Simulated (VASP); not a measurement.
Si13C13H30: results and run times by method

The system is a periodic cell of composition Si13C13H30. A run at the HSE06 level (56 atoms, 1×1×1 k mesh) needed 3.5 h in VASP, with 1 MPI rank on an AMD EPYC (Zen 5).

Cell: 56 atoms, edges of 19.600 Å, angles of 90°. Single points with forces and stress, computed with VASP 6.6.1. Settings: plane waves to 520 eV with PAW (C, H, Si); a 1×1×1 k mesh; no spin polarisation. Each one ran with 1 MPI rank on an AMD EPYC (Zen 5).

Method  Gap (eV)  Largest force (eV/Å)  Wall time  Notes
PBEsol  4.70      0.039                 29 min     also fields on a grid
HSE06   5.94      0.293                 3.5 h      PRECFOCK = Fast

No ratio is drawn from the two times, since the runs differ in settings. From PBEsol to HSE06 the gap goes from 4.70 to 5.94 eV. The time of HSE06 includes a first step with PBE, which took 29 min.

Each step of the HSE06 run was launched with:
    mpirun -np 1 vasp_gam > vasp.out

Times are wall-clock times, each measured once on a shared host, where other jobs can slow it. Gaps lie between the cell's highest filled and lowest empty level on the k mesh. The results hold for the settings shown, and need not be converged.
